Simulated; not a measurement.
# C3H2F2O at 10 levels of theory: results, times and hardware

C3H2F2O has 8 atoms, and is taken here as neutral and with spin multiplicity 1. A run at the RPA@PBE/def2-SVP level (94 basis functions) needed 6.0 s, on 1 thread of an Intel Xeon at 2.7 GHz. Every run below took under ten seconds.

Neighbour distances: C–F 1.36 Å, C–O 1.16 Å, C–C 1.45 to 1.49 Å, C–H 1.09 Å. Single points, computed with an electronic-structure code. Settings: def2-SVP (94 functions). Each one ran with 1 thread of an Intel Xeon at 2.7 GHz.

| Method | Energy (hartree) | Correlation energy (hartree) | Wall time | Notes |
| --- | --- | --- | --- | --- |
| PBE | −389.61755 | – | 1.9 s |  |
| SVWN5 | −387.18132 | – | 1.5 s |  |
| r²SCAN-D3(BJ)-ATM | −389.82654 | – | 5.7 s |  |
| HF | −388.02604 | – | 1.5 s |  |
| B3LYP | −390.00380 | – | 4.2 s |  |
| PBE0-D3(BJ)-ATM | −389.60374 | – | 2.2 s |  |
| ωB97M-V | −389.87656 | – | 7.8 s |  |
| B2PLYP | −389.67215 | – | 6.9 s | 6 frozen orbitals |
| MP2 | −388.99864 | −0.97260 | 3.3 s | 6 frozen orbitals |
| RPA@PBE | −389.41486 | −1.45136 | 6.0 s | 6 frozen orbitals |

With matching settings and hardware, ωB97M-V took about 4.1 times as long as PBE, B2PLYP about 3.6 times and RPA@PBE about 3.2 times. No ratio to PBE is drawn for MP2, because of searches for a lower state.

The RPA@PBE run was launched with `dft run molecule.yaml --threads 1 --pin off --max-ram 2610MiB --events-out events.jsonl --progress --plain --runs-dir runs`.

Each time is the wall time of a single run on a shared host, where other jobs can slow it. The times of the program are those of a development build of December 2026. Unless noted, its times include a search for a lower state from other starts. Results belong to these settings; their convergence is not shown here.
